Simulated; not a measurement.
# C4H6ClFO: results and run times by method

C4H6ClFO (SMILES FC1COCC1Cl) has 13 atoms, and is taken here as neutral and with spin multiplicity 1. A run at the CCSD(T)/def2-SVP level (132 basis functions) took 54 s, on 2 threads of an Arm Neoverse V1.

Neighbour distances include: C–Cl 1.81 Å, C–F 1.40 Å, C–O 1.42 to 1.43 Å, C–C 1.53 Å. Single points, computed with an electronic-structure code. Hardware for each run: 2 threads of an Arm Neoverse V1.

| Method | Basis | Energy (hartree) | Correlation energy (hartree) | Wall time | Notes |
| --- | --- | --- | --- | --- | --- |
| MP2 | def2-TZVPP (312 functions) | −790.22813 | −1.33779 | 17 s | 11 frozen orbitals |
| CCSD(T) | def2-SVP (132 functions) | −789.47743 | −1.13350 | 54 s | 11 frozen orbitals |

No cost ratio is given, since the runs differ in settings.

Another geometry was used too. Neighbour distances include: C–Cl 1.77 Å, C–F 1.37 Å, C–O 1.41 Å, C–C 1.54 Å. Single point, computed with an electronic-structure code. Settings: def2-SVP (132 functions); no search from other starts. r²SCAN-D4 took 3.3 s on 2 threads of an Arm Neoverse V1. Result: energy −790.68572 hartree, HOMO–LUMO gap 6.38 eV.

The CCSD(T)/def2-SVP run was launched with `dft run input.yaml --threads 2 --pin off --max-ram 5220MiB --events-out events.jsonl --progress --plain --runs-dir runs`.

Each time is the wall time of a single run on a host shared with other jobs, which makes it rough. The times of the program are those of a development build of December 2026. Unless noted, its times include a search for a lower state from other starts. Results belong to these settings; their convergence is not shown here.
